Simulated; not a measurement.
# PdCd3: results and run times by method

The system is a crystal of composition PdCd3. A relaxation of cell and atoms at the r²SCAN level (8 atoms, 8×8×8 k mesh) took 2.0 min, on 1 thread of a virtual AMD Turin (Zen 5). Every run below took under five minutes.

Starting cell: 8 atoms, space group Pm-3n, edges of 5.339 Å, angles of 90°, 19.03 Å³ per atom. Relaxations of cell and atoms, computed with an electronic-structure code. Settings: an 8×8×8 k mesh; no spin polarisation.

| Method | Basis | Relaxed volume (Å³/atom) | Gap (eV) | Wall time | Hardware | Notes |
| --- | --- | --- | --- | --- | --- | --- |
| PBE | PAW, 420 eV | 19.84 | none | 73 s | 1 thread, Intel Xeon 6975P-C (Granite Rapids) |  |
| r²SCAN | PAW, 500 eV | 19.08 | none | 2.0 min | 1 thread, virtual AMD Turin (Zen 5) | also fields on a grid |

No cost ratio is given, since the runs differ in hardware and settings.

The r²SCAN run was launched with `dft run input.yaml --threads 1 --pin off --max-ram 3072MiB --backend cpu --events-out ev --progress --plain --runs-dir out`.

Times are wall-clock times, each measured once on a host shared with other jobs, which makes it rough. The program was a development build of December 2026, and later builds may differ in speed. The results hold for the settings shown, and need not be converged.
